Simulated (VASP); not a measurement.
# Be2I: results and run times by method

The system is a crystal of composition Be2I. A run at the PBE0 level (3 atoms, 4×4×3 k mesh) needed 5.9 min in VASP, with 1 MPI rank on an AMD EPYC (Zen 5). Every run below took under ten minutes.

Cell: 3 atoms, space group C2, edges of 3.999, 3.999 and 4.598 Å, angles of 91.4°, 91.4° and 56.8°, 20.50 Å³ per atom. Single points with forces and stress, computed with VASP 6.6.1. Settings: no spin polarisation.

| Method | Basis | k mesh | Gap (eV) | Pressure (GPa) | Largest force (eV/Å) | Wall time | Hardware |
| --- | --- | --- | --- | --- | --- | --- | --- |
| PBE | PAW (Be, I), 600 eV | 6×6×4 | none | 4.0 | 1.727 | 52 s | 1 MPI rank, AMD EPYC (Zen 3) |
| PBE0 | PAW (Be, I), 520 eV | 4×4×3 | none | 3.5 | 1.656 | 5.9 min | 1 MPI rank, AMD EPYC (Zen 5) |

No cost ratio is given, since the runs differ in hardware and settings. The forces show that the atoms are well away from equilibrium. The time of PBE0 includes a first step with PBE, which took 8.5 s.

Each step of the PBE0 run was launched with `mpirun -np 1 vasp_std > vasp.out`.

Times are wall-clock times, each measured once on a shared host, where other jobs can slow it. The 4×4×3 mesh is coarse, and a denser one would cost more. The results hold for the settings shown, and need not be converged.
